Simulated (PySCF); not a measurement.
# C7H12: results and run times by method

C7H12 (SMILES CC1C2CCCC12) has 19 atoms, and is taken here as neutral and with spin multiplicity 1. An NMR calculation at the PBE0/pcSseg-1 level (179 basis functions) finished in 38 s in PySCF, on 1 thread of an Arm Neoverse N1. Every run below took under five minutes.

Neighbour distances: C–C 1.50 to 1.54 Å, C–H 1.08 to 1.09 Å. NMR calculations with field gradients, run with PySCF 2.14.0 (with in-house routines). Settings: density fitting. Each run used 1 thread of an Arm Neoverse N1.
- BLYP (6-311G**, 198 functions): 64 s; mean C shielding 153.1 ppm, mean H shielding 30.84 ppm, HOMO–LUMO gap 6.80 eV
- PBE0 (pcSseg-1, 179 functions): 38 s; mean C shielding 161.0 ppm, mean H shielding 30.45 ppm, HOMO–LUMO gap 9.12 eV

No ratio is drawn from the two times, since the runs differ in settings.

Times are wall-clock times, each measured once on a shared host, where other jobs can slow it. Results belong to these settings; their convergence is not shown here.
